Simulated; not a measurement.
C2H13NOSi2: results and run times by method

C2H13NOSi2 has 19 atoms, and is taken here as neutral and with spin multiplicity 1. A run at the CCSD(T)/def2-TZVPP level took 11 s, on one NVIDIA H100 GPU and 2 threads of an AMD EPYC 7R13 (Zen 3).

Neighbour distances include: Si–O 1.65 Å, Si–N 1.76 Å, C–N 1.45 Å, Si–H 1.49 to 1.50 Å. No bond of normal length joins C2H9NSi and SiH4O, which come within 1.78 Å. Single points, computed with an electronic-structure code. Settings: def2-TZVPP.

Method     Energy (hartree)  Dipole (D)  Wall time  Hardware                                                Notes
LDA        −789.00462        2.98        1.7 s      8 threads, Intel Xeon Platinum 8488C (Sapphire Rapids)  also forces
PBE-D4     −792.57267        2.93        2.3 s      8 threads, Intel Xeon Platinum 8488C (Sapphire Rapids)  also forces
B97M-V     −792.95827        2.93        6.9 s      8 threads, Intel Xeon Platinum 8488C (Sapphire Rapids)  also forces
r²SCAN-D4  −792.96675        2.97        3.5 s      8 threads, Intel Xeon Platinum 8488C (Sapphire Rapids)  also forces
B3LYP-D4   −793.22370        2.94        4.7 s      8 threads, Intel Xeon Platinum 8488C (Sapphire Rapids)  also forces
PBE0-D4    −792.65427        2.95        4.6 s      8 threads, Intel Xeon Platinum 8488C (Sapphire Rapids)  also forces
ωB97M-V    −792.98322        2.94        9.1 s      8 threads, Intel Xeon Platinum 8488C (Sapphire Rapids)  also forces
B2PLYP     −792.72234        –           5.5 s      8 threads, Intel Xeon Platinum 8488C (Sapphire Rapids)
MP2        −791.72048        –           4.5 s      8 threads, Intel Xeon Platinum 8488C (Sapphire Rapids)
CCSD(T)    −791.83648        –           11 s       1 × NVIDIA H100 + 2 threads, AMD EPYC 7R13 (Zen 3)

With matching settings and hardware, r²SCAN-D4 took about 1.5 times as long as PBE-D4, and ωB97M-V about 4.0 times. No ratio to PBE-D4 is drawn for B2PLYP, MP2 or CCSD(T), since the runs differ in hardware or settings.

The MP2 run was launched with:
    dft run input.yaml --threads 8 --pin off --max-ram 18432MiB --backend cpu --events-out ev --progress --plain --runs-dir out

Times are wall-clock times, each measured once on a host shared with other jobs, which makes it rough. Other jobs may have used the GPU too. The program was a development build of December 2026, and later builds may differ in speed. Unless noted, its times include a search for a lower state from other starts. Results belong to these settings; their convergence is not shown here.
